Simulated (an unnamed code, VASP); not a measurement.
# NaTiSnP3O12 at 2 levels of theory: results, times and hardware

The system is a periodic cell of composition NaTiSnP3O12. A run at the r²SCAN level (36 atoms, 3×3×3 k mesh) finished in 3.7 min in the unnamed code, on 1 thread of an Arm Neoverse V1.

Cell: 36 atoms, space group R3c, edges of 9.000 Å, angles of 57.7°, 13.55 Å³ per atom. Single points with forces, stress, populations and field gradients, run with the unnamed code. Settings: a 3×3×3 k mesh; no spin polarisation. Each run used 1 thread of an Arm Neoverse V1.
- PBE (plane waves to 420 eV with PAW): 1.8 min; gap 2.57 eV, pressure 0.6 GPa, largest force 0.245 eV/Å
- r²SCAN (plane waves to 500 eV with PAW): 3.7 min; gap 2.90 eV, pressure −4.7 GPa, largest force 0.277 eV/Å

No ratio is drawn from the two times, since the runs differ in settings.

The cell is the same as above. Single point with forces, stress and field gradients, computed with VASP 6.6.1. Settings: plane waves to 520 eV with PAW (Na_pv, O, P, Sn_d, Ti_sv); a 3×3×3 k mesh; no spin polarisation. r²SCAN result: gap 2.92 eV, pressure −5.3 GPa, largest force 0.456 eV/Å.

The r²SCAN (unnamed code) run was launched with `dft run input.yaml --threads 1 --pin off --max-ram 2560MiB --backend cpu --events-out ev --progress --plain --runs-dir out`.

Times are wall-clock times, each measured once on a host shared with other jobs, which makes it rough. The unnamed code was a development build of December 2026, and later builds may differ in speed. Gaps are read on the k mesh, which can miss the band edges. The results hold for the settings shown, and need not be converged.
